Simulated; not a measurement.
# Timings for CH5AlMgSn: HF and r²SCAN

CH5AlMgSn has 9 atoms, and is taken here as neutral and with spin multiplicity 1. A run at the r²SCAN-D4/def2-SVP level (101 basis functions) took 2.6 s, on 2 threads of an Arm Neoverse V1. Every run below took under ten seconds.

Neighbour distances: Sn–C 2.04 Å, Mg–Al 2.49 Å, Al–H 1.59 to 1.67 Å, C–H 1.09 to 1.10 Å. No bond of normal length joins CH2Sn and MgAlH3, which come within 2.49 Å. Single points, run with an electronic-structure code. Each one ran with 2 threads of an Arm Neoverse V1.

| Method | Basis | Energy (hartree) | Wall time | Notes |
| --- | --- | --- | --- | --- |
| r²SCAN-D4 | def2-SVP (101 functions) | −697.63992 | 2.6 s | no search from other starts; core potential |
| HF | STO-3G (55 functions) | −6439.51293 | 0.50 s |  |

No ratio is drawn from the two times, since the runs differ in settings.

The r²SCAN-D4/def2-SVP run was launched with `dft run input.yaml --threads 2 --pin off --max-ram 4350MiB --events-out events.jsonl --progress --plain --runs-dir runs`.

Each time is the wall time of a single run on a host shared with other jobs, which makes it rough. The times of the program are those of a development build of December 2026. Unless noted, its times include a search for a lower state from other starts. Results belong to these settings; their convergence is not shown here.
